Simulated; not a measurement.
# Timings for C7H12O6Si: PBE and PBE0

C7H12O6Si has 26 atoms, and is taken here with a charge of +1 and with spin multiplicity 2. A run at the PBE0-D4/def2-SVP level (260 basis functions) finished in 25 s, on 4 threads of an Arm Neoverse V1.

Neighbour distances include: Si–O 1.70 to 1.71 Å, Si–C 1.85 Å, C–O 1.21 to 1.37 Å, C–C 1.50 to 1.51 Å. Single points, run with an electronic-structure code. Settings: def2-SVP (260 functions); unrestricted; no search from other starts. Each run used 4 threads of an Arm Neoverse V1.

| Method | Energy (hartree) | Wall time | Notes |
| --- | --- | --- | --- |
| PBE-D4 | −1013.12383 | 12 s | started from an earlier run |
| PBE0-D4 | −1013.13458 | 25 s |  |

No ratio is drawn from the two times, since the runs differ in settings.

The PBE0-D4 run was launched with `dft run in.yaml --threads 4 --pin off --events-out ev --progress --plain --max-ram 6963MiB`.

Times are wall-clock times, each measured once on a host shared with other jobs, which makes it rough. The times of the program are those of a development build of December 2026. Results belong to these settings; their convergence is not shown here.
